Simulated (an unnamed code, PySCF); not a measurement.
# C3H8O2Si: results and run times by method

C3H8O2Si (SMILES CC=CO[SiH2]O) has 14 atoms, and is taken here as neutral and with spin multiplicity 1. An NMR calculation at the B3LYP/pcSseg-1 level (149 basis functions) finished in 14 s in PySCF, on 1 thread of an Arm Neoverse V1.

Neighbour distances include: Si–O 1.65 to 1.67 Å, C–O 1.36 Å, C–C 1.34 to 1.49 Å, Si–H 1.49 Å. NMR calculations, computed with PySCF 2.14.0 (with in-house routines). Settings: pcSseg-1 (149 functions); density fitting.

| Method | Mean C shielding (ppm) | Mean H shielding (ppm) | HOMO–LUMO gap (eV) | Wall time | Hardware |
| --- | --- | --- | --- | --- | --- |
| KT2 | 98.6 | 27.70 | 5.04 | 20 s | 1 thread, Arm Neoverse V1 |
| PBE | 91.1 | 27.68 | 5.06 | 20 s | 1 thread, Arm Neoverse V1 |
| B3LYP | 88.6 | 27.95 | 6.70 | 14 s | 1 thread, Arm Neoverse V1 |
| PBE0 | 94.4 | 27.80 | 7.20 | 23 s | 1 thread, Arm Neoverse N1 |

At the same numerical settings on the same kind of machine, B3LYP took about 0.68 times as long as PBE. A ratio under one can come from fewer iterations or a quieter host. No ratio to PBE is drawn for PBE0, since the runs differ in hardware.

Another geometry was used too. Neighbour distances include: Si–O 1.62 to 1.63 Å, C–O 1.35 Å, C–C 1.33 to 1.49 Å, Si–H 1.46 Å. Single point, run with the unnamed code. Settings: def2-SVP (128 functions); no search from other starts. r²SCAN-D4 result: energy −558.65079 hartree.

The r²SCAN-D4/def2-SVP run was launched with `dft run input.yaml --threads 2 --pin off --max-ram 4350MiB --events-out events.jsonl --progress --plain --runs-dir runs`.

Each time is the wall time of a single run on a host shared with other jobs, which makes it rough. The unnamed code was a development build of December 2026. The results hold for the settings shown, and need not be converged.
